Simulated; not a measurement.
What PBE and HSE06 cost for MgSnN2

The system is a crystal of composition MgSnN2. A run at the HSE06 level (4 atoms, 6×6×4 k mesh) needed 55 s, on 2 threads of an Arm Neoverse N1. Every run below took under a minute.

Cell: 4 atoms, space group P4/mmm, edges of 3.208, 3.208 and 4.286 Å, angles of 90°, 11.03 Å³ per atom. Single points with forces and stress, computed with an electronic-structure code. Settings: no spin polarisation.

Method  Basis        k mesh  Gap (eV)  Pressure (GPa)  Wall time  Hardware                    Notes
PBE     PAW, 420 eV  8×8×6   none      6.4             5.8 s      2 threads, Arm Neoverse N1  also bands on a path and fields on a grid
r²SCAN  PAW, 500 eV  6×6×4   none      0.5             1.5 s      4 threads, Arm Neoverse V2
HSE06   PAW, 420 eV  6×6×4   none      −2.1            55 s       2 threads, Arm Neoverse N1

No ratio to PBE is drawn for r²SCAN or HSE06, since the runs differ in hardware or settings.

Starting cell: 4 atoms, space group P4/mmm, edges of 3.248, 3.248 and 4.341 Å, angles of 90°, 11.44 Å³ per atom. Relaxation of cell and atoms, run with an electronic-structure code. Further output: fields on a grid. Settings: plane waves to 500 eV with PAW; an 8×8×6 k mesh; no spin polarisation. r²SCAN took 38 s on 2 threads of an Arm Neoverse N1. Result: relaxed volume 11.03 Å³/atom, no gap.

The HSE06 run was launched with:
    dft run input.yaml --threads 2 --pin off --max-ram 2211MiB --backend cpu --events-out ev --progress --plain --runs-dir out

Each time is the wall time of a single run on a host shared with other jobs, which makes it rough. The program was a development build of December 2026, and later builds may differ in speed. The results hold for the settings shown, and need not be converged.
